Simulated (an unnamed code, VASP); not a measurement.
# How long does r²SCAN take for CdSnS3?

The system is a crystal of composition CdSnS3. A relaxation of cell and atoms at the r²SCAN+rVV10 level (5 atoms, 6×6×6 k mesh) finished in 19 s in the unnamed code, on 2 threads of an AMD EPYC 7R13 (Zen 3).

Starting cell: 5 atoms, space group Pm-3m, edges of 4.932 Å, angles of 90°, 23.99 Å³ per atom. Relaxation of cell and atoms, computed with the unnamed code. Settings: plane waves to 500 eV with PAW; a 6×6×6 k mesh; no spin polarisation. r²SCAN+rVV10 took 19 s on 2 threads of an AMD EPYC 7R13 (Zen 3). Result: relaxed volume 23.92 Å³/atom, no gap.

The cell is the same as at the start above. Single point with fields on a grid, computed with VASP 6.6.1. Settings: plane waves to 500 eV with PAW (Cd, S, Sn_d); a 4×4×4 k mesh; no spin polarisation; PBEsol. Result: no gap, pressure −0.1 GPa.

The r²SCAN+rVV10 run was launched with `dft run input.yaml --threads 2 --pin off --max-ram 18432MiB --backend cpu --events-out ev --progress --plain --runs-dir out`.

Times are wall-clock times, each measured once on a host shared with other jobs, which makes it rough. The times of the unnamed code are those of a development build of December 2026. The results hold for the settings shown, and need not be converged.
